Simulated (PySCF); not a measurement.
# What TPSSh and CAM-B3LYP cost for B3BiNH15

B3BiNH15 has 20 atoms, and is taken here as neutral and with spin multiplicity 1. A run at the CAM-B3LYP level (157 basis functions) took 11 s in PySCF, on 4 threads of an Arm Neoverse V2, building on an earlier run.

Neighbour distances: B–Bi 2.52 to 2.61 Å, Bi–H 2.06 to 2.13 Å, N–H 1.02 Å, B–H 1.21 to 1.30 Å. No bond of normal length joins B3BiH12 and NH3, which come within 2.50 Å. Single points with forces, run with PySCF 2.14.0. Settings: Bi def2-SVP with ECP60, B def2-SVP, H def2-SVP, N def2-SVP (157 functions); density fitting; started from an earlier run. Each run used 4 threads of an Arm Neoverse V2.
- CAM-B3LYP: 11 s; energy −352.59835 hartree, HOMO–LUMO gap 8.10 eV, dipole 6.76 D
- TPSSh: 14 s; energy −352.73755 hartree, HOMO–LUMO gap 5.11 eV, dipole 6.73 D

No cost ratio is given, because of a start from an earlier run.

The CAM-B3LYP run was launched with `OMP_NUM_THREADS=4 python run.py`.

Each time is the wall time of a single run on a host shared with other jobs, which makes it rough. Results belong to these settings; their convergence is not shown here.
